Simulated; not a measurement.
# What PBE and r²SCAN cost for K2RhBr6

The system is a crystal of composition K2RhBr6. A run at the r²SCAN level (9 atoms, 6×6×6 k mesh) needed 2.3 min, on 1 thread of an Arm Neoverse V1, building on an earlier run. Every run below took under five minutes.

Cell: 9 atoms, space group Fm-3m, edges of 7.321 Å, angles of 60°, 30.83 Å³ per atom. Single point with forces, stress, bands on a path, DOS, Bader charges, populations and fields on a grid, run with an electronic-structure code. Settings: plane waves to 500 eV with PAW; a 6×6×6 k mesh; no spin polarisation; started from an earlier run. r²SCAN took 2.3 min on 1 thread of an Arm Neoverse V1. Result: no gap, pressure −0.4 GPa, largest force 0.034 eV/Å.

Another cell: 9 atoms, space group Fm-3m, edges of 7.360 Å, angles of 60°, 31.32 Å³ per atom. Single point with forces and stress, run with an electronic-structure code. Settings: plane waves to 420 eV with PAW; a 3×3×3 k mesh; no spin polarisation. PBE took 2.8 s on 1 thread of an Intel Xeon 6975P-C (Granite Rapids). Result: no gap, pressure 0.0 GPa, largest force 0.056 eV/Å.

The r²SCAN run was launched with `dft run input.yaml --threads 1 --pin off --max-ram 2560MiB --backend cpu --events-out ev --progress --plain --runs-dir out`.

Times are wall-clock times, each measured once on a shared host, where other jobs can slow it. The times of the program are those of a development build of December 2026. The results hold for the settings shown, and need not be converged.
